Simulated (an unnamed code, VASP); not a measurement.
# Ge2P4Te: PBEsol and r²SCAN

The system is a crystal of composition Ge2P4Te. A relaxation of cell and atoms at the r²SCAN+rVV10 level (7 atoms, 4×4×8 k mesh) finished in 77 s in the unnamed code, on 4 threads of an Arm Neoverse V1.

Starting cell: 7 atoms, space group P4/mmm, edges of 6.353, 6.353 and 3.130 Å, angles of 90°, 18.05 Å³ per atom. Relaxation of cell and atoms, computed with the unnamed code. Settings: plane waves to 500 eV with PAW; a 4×4×8 k mesh; no spin polarisation. r²SCAN+rVV10 took 77 s on 4 threads of an Arm Neoverse V1. Result: relaxed volume 18.82 Å³/atom, no gap.

The cell is the same as at the start above. Single point with forces and stress, computed with VASP 6.6.1. Settings: plane waves to 500 eV with PAW (Ge_d, P, Te); a 4×4×6 k mesh; no spin polarisation; PBEsol. Result: no gap, pressure 0.0 GPa, largest force 0.008 eV/Å.

The r²SCAN+rVV10 run was launched with `dft run input.yaml --threads 4 --pin off --max-ram 4608MiB --backend cpu --events-out ev --progress --plain --runs-dir out`.

Each time is the wall time of a single run on a host shared with other jobs, which makes it rough. The unnamed code was a development build of December 2026, and later builds may differ in speed. The results hold for the settings shown, and need not be converged.
